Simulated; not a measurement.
The cost of calculations on CH3ClSiSn

CH3ClSiSn (SMILES Cl[SiH]1[CH2][Sn]1) has 7 atoms, and is taken here as neutral and with spin multiplicity 1. A run at the r²SCAN-D4/def2-SVP level (91 basis functions) took 3.9 s, on 1 thread of an Arm Neoverse V1. Every run below took under ten seconds.

Neighbour distances include: Sn–Si 2.55 Å, Sn–C 2.28 Å, Si–Cl 2.05 Å, Si–C 1.90 Å. Single points, run with an electronic-structure code. Hardware for each run: 1 thread of an Arm Neoverse V1.

Method     Basis                    Energy (hartree)  Wall time  Notes
r²SCAN-D4  def2-SVP (91 functions)  −1003.64158       3.9 s      no search from other starts; core potential
HF         STO-3G (53 functions)    −6742.61767       0.82 s

No ratio is drawn from the two times, since the runs differ in settings.

The r²SCAN-D4/def2-SVP run was launched with:
    dft run input.yaml --threads 1 --pin off --max-ram 2610MiB --events-out events.jsonl --progress --plain --runs-dir runs

Times are wall-clock times, each measured once on a host shared with other jobs, which makes it rough. The program was a development build of December 2026, and later builds may differ in speed. Unless noted, its times include a search for a lower state from other starts. The results hold for the settings shown, and need not be converged.
